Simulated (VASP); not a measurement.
# AuZn: results and run times by method

The system is a crystal of composition AuZn. A relaxation of cell and atoms at the r²SCAN level (2 atoms, 10×10×10 k mesh) needed 3.6 min in VASP, with 1 MPI rank on an Intel Xeon.

Starting cell: 2 atoms, space group Pm-3m, edges of 3.147 Å, angles of 90°, 15.58 Å³ per atom. Relaxations of cell and atoms, run with VASP 6.6.1. Settings: no spin polarisation.

| Method | Basis | k mesh | Relaxed volume (Å³/atom) | Gap (eV) | Wall time | Hardware |
| --- | --- | --- | --- | --- | --- | --- |
| LDA | PAW (Au, Zn), 600 eV | 10×10×10 | 14.90 | none | 43 s | 1 MPI rank, Intel Xeon |
| PBE | PAW (Au, Zn), 600 eV | 10×10×10 | 16.20 | none | 47 s | 1 MPI rank, Intel Xeon |
| r²SCAN | PAW (Au, Zn), 600 eV | 10×10×10 | 15.64 | none | 3.6 min | 1 MPI rank, Intel Xeon |
| r²SCAN | PAW (Au, Zn), 550 eV | 14×14×14 | 15.64 | none | 9.1 min | 1 MPI rank, AMD EPYC (Zen 5) |

No ratio to PBE is drawn for r²SCAN (10×10×10 mesh) or r²SCAN (14×14×14 mesh), since the runs differ in hardware or settings. The cell relaxes to 15.64 Å³ per atom with r²SCAN (10×10×10 mesh), against 16.20 with PBE. The time of r²SCAN (10×10×10 mesh) includes a first step with PBE, which took 15 s. The time of r²SCAN (14×14×14 mesh) includes a first relaxation with PBE, which took 1.9 min.

Each step of the r²SCAN (10×10×10 mesh) run was launched with `mpirun -np 1 vasp_std > vasp.out`.

Times are wall-clock times, each measured once on a shared host, where other jobs can slow it. Results belong to these settings; their convergence is not shown here.
